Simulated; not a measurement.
# The cost of calculations on Ag4F4

Ag4F4 has 8 atoms, and is taken here with a charge of +1 and with spin multiplicity 2. A run at the PBE-QIDH/def2-TZVP level (284 basis functions) finished in 2.3 min, on 4 threads of an Arm Neoverse N1, building on an earlier run. Every run below took under five minutes.

Neighbour distances: Ag–Ag 3.13 to 3.14 Å, Ag–F 2.30 Å. Single points, run with an electronic-structure code. Settings: def2-TZVP (284 functions); unrestricted; no search from other starts; core potential. Each one ran with 4 threads of an Arm Neoverse N1.
- PBE-D4 (started from an earlier run): 56 s; energy −986.99890 hartree
- PBE0-D4: 2.6 min; energy −986.89110 hartree
- PBE-QIDH (4 frozen orbitals; started from an earlier run): 2.3 min; energy −986.31336 hartree

No ratio to PBE-D4 is drawn for PBE0-D4 or PBE-QIDH, because of different settings or a start from an earlier run.

The PBE-QIDH run was launched with `dft run in.yaml --threads 4 --pin off --events-out ev --progress --plain --max-ram 8704MiB`.

Times are wall-clock times, each measured once on a shared host, where other jobs can slow it. The program was a development build of December 2026, and later builds may differ in speed. The results hold for the settings shown, and need not be converged.
